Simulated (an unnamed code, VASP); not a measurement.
# Timings for C10H16O12: r²SCAN

The system is a disordered cell of composition C10H16O12. A relaxation of the atoms at the r²SCAN-D3(BJ) level (38 atoms, 1×1×1 k mesh) took 3.1 min in the unnamed code, on 1 thread of an AMD EPYC 9R45 (Zen 5).

Starting cell: 38 atoms, edges of 7.455 Å, angles of 90°, 10.91 Å³ per atom. Relaxation of the atoms, run with the unnamed code. Settings: plane waves to 500 eV with PAW; a 1×1×1 k mesh; no spin polarisation. r²SCAN-D3(BJ) took 3.1 min on 1 thread of an AMD EPYC 9R45 (Zen 5). Result: gap 5.12 eV.

Another structure of this composition: 38 atoms, edges of 8.355 Å, angles of 90°, 15.35 Å³ per atom. Single point with forces and stress, computed with VASP 6.6.1. Settings: plane waves to 520 eV with PAW (C, H, O); a 1×1×1 k mesh; no spin polarisation; PBE-D3(BJ). Result: gap 6.39 eV, pressure 0.1 GPa, largest force 3.399 eV/Å.

The forces show that the atoms are well away from equilibrium.

The r²SCAN-D3(BJ) run was launched with `dft run input.yaml --threads 1 --pin off --max-ram 3072MiB --backend cpu --events-out ev --progress --plain --runs-dir out`.

Each time is the wall time of a single run on a host shared with other jobs, which makes it rough. The unnamed code was a development build of December 2026, and later builds may differ in speed. Gaps lie between the cell's highest filled and lowest empty level on the k mesh. The 1×1×1 mesh is coarse, and a denser one would cost more. The results hold for the settings shown, and need not be converged.
